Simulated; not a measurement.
# The cost of calculations on Mg15ZrO16

The system is a supercell of composition Mg15ZrO16 with a charge of +2 per cell. A run at the HSE06 level (32 atoms, 1×1×1 shifted k mesh) took 20 s, on 8 threads of an Arm Neoverse V2, building on an earlier run. Every run below took under a minute.

Cell: 32 atoms, edges of 7.369 Å, angles of 109.5°, 9.63 Å³ per atom. Single points with forces, run with an electronic-structure code. Settings: a 1×1×1 shifted k mesh; no spin polarisation. Each run used 8 threads of an Arm Neoverse V2.

| Method | Basis | Gap (eV) | Largest force (eV/Å) | Wall time | Notes |
| --- | --- | --- | --- | --- | --- |
| PBE | PAW (an earlier set), 550 eV | 5.07 | 0.018 | 2.6 s |  |
| r²SCAN | PAW (an earlier set), 500 eV | 5.60 | 0.052 | 3.5 s |  |
| HSE06 | PAW (an earlier set), 420 eV | 6.79 | 0.203 | 20 s | started from an earlier run; also populations and analysis of states |

No ratio to PBE is drawn for r²SCAN or HSE06, since the runs differ in settings.

The HSE06 run was launched with `dft run input.yaml --threads 8 --pin off --max-ram 19783MiB --backend cpu --events-out ev --progress --plain --runs-dir out`.

Times are wall-clock times, each measured once on a host shared with other jobs, which makes it rough. The times of the program are those of a development build of December 2026. Gaps lie between the cell's highest filled and lowest empty level on the k mesh. The 1×1×1 mesh is coarse, and a denser one would cost more. Results belong to these settings; their convergence is not shown here.
